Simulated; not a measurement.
# CH5BBrN: results and run times by method

CH5BBrN has 9 atoms, and is taken here with a charge of +1 and with spin multiplicity 2. A run at the B2PLYP/cc-pVTZ level (203 basis functions) needed 24 s, on 4 threads of an AMD EPYC 7B13 (Zen 3). Every run below took under a minute.

Neighbour distances include: B–Br 1.95 Å, B–N 1.39 Å, B–C 1.56 Å, N–H 1.01 Å. Single point with forces, computed with an electronic-structure code. Settings: aug-cc-pVDZ (150 functions); unrestricted. PBE0-DH (12 frozen orbitals) took 29 s on 4 threads of an AMD EPYC 7B13 (Zen 3). Result: energy −2694.03506 hartree.

Another geometry was used too. Neighbour distances include: B–Br 1.72 Å, B–N 1.47 Å, B–C 1.79 Å, N–H 0.80 to 1.15 Å. The geometry need not be a minimum. Single point with forces, computed with an electronic-structure code. Settings: cc-pVTZ (203 functions); unrestricted. B2PLYP (12 frozen orbitals) took 24 s on 4 threads of an AMD EPYC 7B13 (Zen 3). Result: energy −2693.94757 hartree.

The B2PLYP/cc-pVTZ run was launched with `dft run in.yaml --threads 4 --pin off --events-out ev --progress --plain --max-ram 10444MiB`.

Times are wall-clock times, each measured once on a shared host, where other jobs can slow it. The times of the program are those of a development build of December 2026. Unless noted, its times include a search for a lower state from other starts. Results belong to these settings; their convergence is not shown here.
